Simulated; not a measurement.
# C2H2FSi at 2 levels of theory: results, times and hardware

C2H2FSi has 6 atoms, and is taken here with a charge of +1 and with spin multiplicity 1. A run at the r²SCAN50/aug-pcseg-2 level (234 basis functions) needed 29 s, on 2 threads of an AMD EPYC 7R13 (Zen 3). Every run below took under a minute.

Neighbour distances: Si–F 1.59 Å, Si–C 1.82 Å, C–C 1.21 Å, Si–H 1.48 Å. Single point with forces, computed with an electronic-structure code. Settings: aug-pcseg-2 (234 functions). r²SCAN50 took 29 s on 2 threads of an AMD EPYC 7R13 (Zen 3). Result: energy −466.05142 hartree.

Neighbour distances at the start: Si–F 1.71 Å, Si–C 1.73 Å, C–C 1.21 Å, Si–H 1.47 Å. Geometry optimisation, run with an electronic-structure code. Settings: def2-SVP (70 functions). PBE-D4 took 22 s on 2 threads of an Arm Neoverse V2. Result: energy −465.77244 hartree.

The r²SCAN50/aug-pcseg-2 run was launched with `dft run in.yaml --threads 2 --pin off --events-out ev --progress --plain --max-ram 22528MiB --backend cpu`.

Times are wall-clock times, each measured once on a host shared with other jobs, which makes it rough. The program was a development build of December 2026, and later builds may differ in speed. Unless noted, its times include a search for a lower state from other starts. Results belong to these settings; their convergence is not shown here.
